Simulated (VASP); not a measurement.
# How long does HSE06 take for RaSn?

The system is a crystal of composition RaSn. A run at the HSE06 level (2 atoms, 6×6×6 k mesh) took 51 min in VASP, with 1 MPI rank on an Intel Xeon (Emerald Rapids).

Cell: 2 atoms, space group Pm-3m, edges of 4.372 Å, angles of 90°, 41.78 Å³ per atom. Single points, run with VASP 6.6.1. Settings: no spin polarisation.
- PBE (plane waves to 500 eV with PAW (Ra_sv, Sn_d); 8×8×8 mesh): 25 s with 1 MPI rank on an AMD EPYC (Zen 5); no gap, pressure 0.0 GPa
- r²SCAN (plane waves to 550 eV with PAW (Ra_sv, Sn_d); 8×8×8 mesh): 2.8 min with 1 MPI rank on an AMD EPYC (Zen 5); no gap, pressure −0.1 GPa
- HSE06 (plane waves to 400 eV with PAW (Ra_sv, Sn_d); 6×6×6 mesh): 51 min with 1 MPI rank on an Intel Xeon (Emerald Rapids); no gap, pressure −0.6 GPa

No ratio to PBE is drawn for r²SCAN or HSE06, since the runs differ in hardware or settings. The times of r²SCAN and HSE06 include a first step with PBE, which took 29 s and 13 s.

Each step of the HSE06 run was launched with `mpirun -np 1 vasp_std > vasp.out`.

Each time is the wall time of a single run on a host shared with other jobs, which makes it rough. The results hold for the settings shown, and need not be converged.
